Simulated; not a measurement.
# Timings for NaPH2: PBE, CCSD(T) and more

NaPH2 has 4 atoms, and is taken here as neutral and with spin multiplicity 5, which need not be its ground state. A run at the CCSD(T)/def2-QZVPP level (188 basis functions) took 24 s, on 4 threads of an Arm Neoverse V1. Every run below took under a minute.

Neighbour distances: P–H 1.42 to 1.43 Å. No bond of normal length joins PH2 and Na, which come within 3.69 Å. Single points, computed with an electronic-structure code.

| Method | Basis | Energy (hartree) | Correlation energy (hartree) | Dipole (D) | Wall time | Hardware | Notes |
| --- | --- | --- | --- | --- | --- | --- | --- |
| PBE | 6-31G (30 functions) | −504.20260 | – | – | 3.0 s | 1 thread, AMD EPYC 7B13 (Zen 3) | unrestricted |
| B97M-V | 6-31G (30 functions) | −504.35352 | – | – | 6.0 s | 1 thread, AMD EPYC 7B13 (Zen 3) | unrestricted |
| r²SCAN | 6-31G (30 functions) | −504.42447 | – | 2.69 | 7.0 s | 1 thread, AMD EPYC 7B13 (Zen 3) | unrestricted; also forces |
| HF | 6-31G (30 functions) | −503.42406 | – | – | 0.48 s | 1 thread, AMD EPYC 7B13 (Zen 3) | unrestricted |
| B3LYP | 6-31G (30 functions) | −504.51059 | – | – | 2.2 s | 1 thread, AMD EPYC 7B13 (Zen 3) | unrestricted |
| r²SCAN0 | 6-31G (30 functions) | −504.41160 | – | – | 4.4 s | 1 thread, AMD EPYC 7B13 (Zen 3) | unrestricted |
| ωB97M-V | 6-31G (30 functions) | −504.41812 | – | 1.54 | 9.0 s | 1 thread, AMD EPYC 7B13 (Zen 3) | unrestricted; also forces |
| B2PLYP | 6-31G (30 functions) | −504.19368 | – | – | 2.2 s | 1 thread, AMD EPYC 7B13 (Zen 3) | 10 frozen orbitals; unrestricted |
| RPA@PBE | 6-31G (30 functions) | −503.52794 | −0.11653 | – | 4.0 s | 1 thread, AMD EPYC 7B13 (Zen 3) | 10 frozen orbitals; unrestricted |
| CCSD | 6-31G (30 functions) | −503.48538 | −0.06132 | – | 2.7 s | 1 thread, AMD EPYC 7B13 (Zen 3) | no frozen orbitals; unrestricted |
| CCSD(T) | 6-31G (30 functions) | −503.48157 | −0.05751 | – | 1.8 s | 1 thread, AMD EPYC 7B13 (Zen 3) | 10 frozen orbitals; unrestricted; also forces |
| CCSD(T) | def2-TZVPP (102 functions) | −503.68060 | −0.14763 | – | 3.7 s | 1 × NVIDIA H100 + 2 threads, AMD EPYC 7R13 (Zen 3) | 10 frozen orbitals; unrestricted |
| CCSD(T) | def2-QZVPP (188 functions) | −503.70742 | −0.15636 | – | 24 s | 4 threads, Arm Neoverse V1 | 10 frozen orbitals; unrestricted |
| CCSDT(Q) | 6-31G (30 functions) | −503.48213 | −0.05806 | – | 3.6 s | 1 thread, AMD EPYC 7B13 (Zen 3) | 10 frozen orbitals; unrestricted |
| CCSDTQ | 6-31G (30 functions) | −503.48211 | −0.05924 | – | 30 s | 1 thread, AMD EPYC 7B13 (Zen 3) | 10 frozen orbitals; restricted open-shell |
| full CI | 6-31G (30 functions) | −503.48211 | – | – | 49 s | 1 thread, AMD EPYC 7B13 (Zen 3) | 10 frozen orbitals; restricted open-shell |

No ratio to PBE/6-31G is drawn for the higher levels, because of different hardware or settings or searches for a lower state. CCSDT(Q)/6-31G lies 0.56 millihartree below CCSD(T)/6-31G. A busy host probably lengthened the run of CCSD(T)/def2-TZVPP.

The CCSD(T)/def2-QZVPP run was launched with `dft run in.yaml --threads 4 --pin off --events-out ev --progress --plain --max-ram 9574MiB`.

Each time is the wall time of a single run on a host shared with other jobs, which makes it rough. Other jobs may have used the GPU too. The times of the program are those of a development build of December 2026. Unless noted, its times include a search for a lower state from other starts. Results belong to these settings; their convergence is not shown here.
